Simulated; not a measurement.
# BeAg2SiSe4: results and run times by method

The system is a crystal of composition BeAg2SiSe4. A relaxation of cell and atoms at the r²SCAN+rVV10 level (8 atoms, 6×6×6 k mesh) needed 2.0 min, on 4 threads of an Arm Neoverse V1.

Starting cell: 8 atoms, space group I-42m, edges of 7.266 Å, angles of 137.3°, 137.3° and 62°, 21.82 Å³ per atom. Relaxation of cell and atoms, computed with an electronic-structure code. Settings: plane waves to 500 eV with PAW; a 6×6×6 k mesh; no spin polarisation. r²SCAN+rVV10 took 2.0 min on 4 threads of an Arm Neoverse V1. Result: relaxed volume 22.08 Å³/atom, gap 1.11 eV.

Starting cell: 8 atoms, space group I-42m, edges of 6.726 Å, angles of 131.8°, 131.8° and 70.5°, 20.70 Å³ per atom. Relaxation of cell and atoms, computed with an electronic-structure code. Further output: fields on a grid. Settings: plane waves to 420 eV with PAW; a 6×6×6 k mesh; no spin polarisation. PBEsol took 90 s on 4 threads of an Arm Neoverse V1. Result: relaxed volume 21.82 Å³/atom, gap 0.58 eV.

The r²SCAN+rVV10 run was launched with `dft run input.yaml --threads 4 --pin off --max-ram 4608MiB --backend cpu --events-out ev --progress --plain --runs-dir out`.

Each time is the wall time of a single run on a shared host, where other jobs can slow it. The times of the program are those of a development build of December 2026. Gaps are read on the k mesh, which can miss the band edges. Results belong to these settings; their convergence is not shown here.
